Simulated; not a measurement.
# YZn: results and run times by method

The system is a crystal of composition YZn. A relaxation of cell and atoms at the r²SCAN level (2 atoms, 8×8×8 k mesh) needed 3.9 s, on 2 threads of an Intel Xeon 6975P-C (Granite Rapids).

Starting cell: 2 atoms, space group Pm-3m, edges of 3.560 Å, angles of 90°, 22.56 Å³ per atom. Relaxations of cell and atoms, run with an electronic-structure code. Settings: no spin polarisation.
- PBE (plane waves to 420 eV with PAW; 8×8×8 mesh): 1.8 s on 2 threads of an Intel Xeon 6975P-C (Granite Rapids); relaxed volume 22.95 Å³/atom, no gap
- RPBE (plane waves to 420 eV with PAW; 8×8×8 mesh): 2.4 s on 2 threads of an Intel Xeon 6975P-C (Granite Rapids); relaxed volume 23.77 Å³/atom, no gap
- r²SCAN (plane waves to 500 eV with PAW; 8×8×8 mesh): 3.9 s on 2 threads of an Intel Xeon 6975P-C (Granite Rapids); relaxed volume 22.69 Å³/atom, no gap
- r²SCAN (plane waves to 500 eV with PAW; 12×12×12 mesh; also fields on a grid): 14 s on 1 thread of an Intel Xeon 6975P-C (Granite Rapids); relaxed volume 22.65 Å³/atom, no gap

No ratio to PBE is drawn for r²SCAN (8×8×8 mesh) or r²SCAN (12×12×12 mesh), since the runs differ in hardware or settings.

The r²SCAN (8×8×8 mesh) run was launched with `dft run input.yaml --threads 2 --pin off --max-ram 5632MiB --backend cpu --events-out ev --progress --plain --runs-dir out`.

Times are wall-clock times, each measured once on a host shared with other jobs, which makes it rough. The program was a development build of December 2026, and later builds may differ in speed. The results hold for the settings shown, and need not be converged.
